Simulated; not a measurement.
# What PBE and CCSD(T) cost for C2H4F

C2H4F has 7 atoms, and is taken here with a charge of +1 and with spin multiplicity 1. A run at the CCSD(T)/def2-TZVPP level (149 basis functions) finished in 3.0 min, on 2 threads of an Intel Xeon Platinum 8488C (Sapphire Rapids). Every run below took under five minutes.

Neighbour distances: F–H 0.94 Å, C–H 1.08 Å. No bond of normal length joins CH3, C and HF, which come within 1.71 Å. Single points, computed with an electronic-structure code. Settings: def2-TZVPP (149 functions). Each one ran with 2 threads of an Intel Xeon Platinum 8488C (Sapphire Rapids).
- PBE-D4: 3.2 s; energy −177.66515 hartree
- r²SCAN-D4: 3.7 s; energy −177.76150 hartree
- B3LYP-D4: 3.8 s; energy −177.86052 hartree
- PBE0-D4: 3.0 s; energy −177.63662 hartree, HOMO–LUMO gap 0.15 eV
- ωB97M-V: 9.5 s; energy −177.73162 hartree
- CCSD(T) (3 frozen orbitals): 3.0 min; energy −177.46784 hartree, correlation energy −0.56942 hartree

On like hardware and at like settings, r²SCAN-D4 took about 1.2 times as long as PBE-D4, ωB97M-V about 3.0 times and CCSD(T) about 55 times.

The CCSD(T) run was launched with `dft run in.yaml --threads 2 --pin off --events-out ev --progress --plain --max-ram 4352MiB`.

Each time is the wall time of a single run on a host shared with other jobs, which makes it rough. The times of the program are those of a development build of December 2026. Unless noted, its times include a search for a lower state from other starts. The results hold for the settings shown, and need not be converged.
